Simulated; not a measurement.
# CH2B2O: results and run times by method

CH2B2O has 6 atoms, and is taken here as neutral and with spin multiplicity 1. A run at the CCSD(T)/def2-TZVPP level (152 basis functions) took 16 s, on 2 threads of an Arm Neoverse V1.

Neighbour distances: B–O 1.21 Å, B–C 1.38 to 1.50 Å, C–H 1.09 Å, B–H 1.17 Å. Single points, run with an electronic-structure code. Settings: def2-TZVPP (152 functions). Each one ran with 2 threads of an Arm Neoverse V1.

| Method | Energy (hartree) | Correlation energy (hartree) | HOMO–LUMO gap (eV) | Wall time | Notes |
| --- | --- | --- | --- | --- | --- |
| PBE-D4 | −164.08155 | – | – | 1.1 s |  |
| r²SCAN-D4 | −164.19659 | – | – | 2.3 s |  |
| B3LYP-D4 | −164.31208 | – | – | 1.6 s |  |
| PBE0-D4 | −164.08989 | – | 5.48 | 1.6 s |  |
| ωB97M-V | −164.23638 | – | – | 4.8 s |  |
| CCSD(T) | −163.93746 | −0.60611 | – | 16 s | 4 frozen orbitals |

With matching settings and hardware, r²SCAN-D4 took about 2.0 times as long as PBE-D4, ωB97M-V about 4.1 times and CCSD(T) about 13 times.

The CCSD(T) run was launched with `dft run in.yaml --threads 2 --pin off --events-out ev --progress --plain --max-ram 4352MiB`.

Each time is the wall time of a single run on a host shared with other jobs, which makes it rough. The times of the program are those of a development build of December 2026. Unless noted, its times include a search for a lower state from other starts. Results belong to these settings; their convergence is not shown here.
